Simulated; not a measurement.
# The cost of calculations on C2H9GeO

C2H9GeO (SMILES C[O+](C)[GeH3]) has 13 atoms, and is taken here with a charge of +1 and with spin multiplicity 1. A run at the r²SCAN-D4/def2-SVP level (119 basis functions) needed 1.1 s, on 2 threads of an Intel Xeon 6975P-C (Granite Rapids).

Neighbour distances: Ge–O 2.03 Å, C–O 1.43 Å, Ge–H 1.50 Å, C–H 1.09 Å. Single points, computed with an electronic-structure code. Hardware for each run: 2 threads of an Intel Xeon 6975P-C (Granite Rapids).

| Method | Basis | Energy (hartree) | HOMO–LUMO gap (eV) | Wall time | Notes |
| --- | --- | --- | --- | --- | --- |
| r²SCAN-D4 | def2-SVP (119 functions) | −2233.09037 | 6.11 | 1.1 s | no search from other starts |
| HF | STO-3G (42 functions) | −2205.51606 | – | 0.18 s |  |

No cost ratio is given, since the runs differ in settings.

The r²SCAN-D4/def2-SVP run was launched with `dft run input.yaml --threads 2 --pin off --max-ram 4350MiB --events-out events.jsonl --progress --plain --runs-dir runs`.

Times are wall-clock times, each measured once on a shared host, where other jobs can slow it. The program was a development build of December 2026, and later builds may differ in speed. Unless noted, its times include a search for a lower state from other starts. The results hold for the settings shown, and need not be converged.
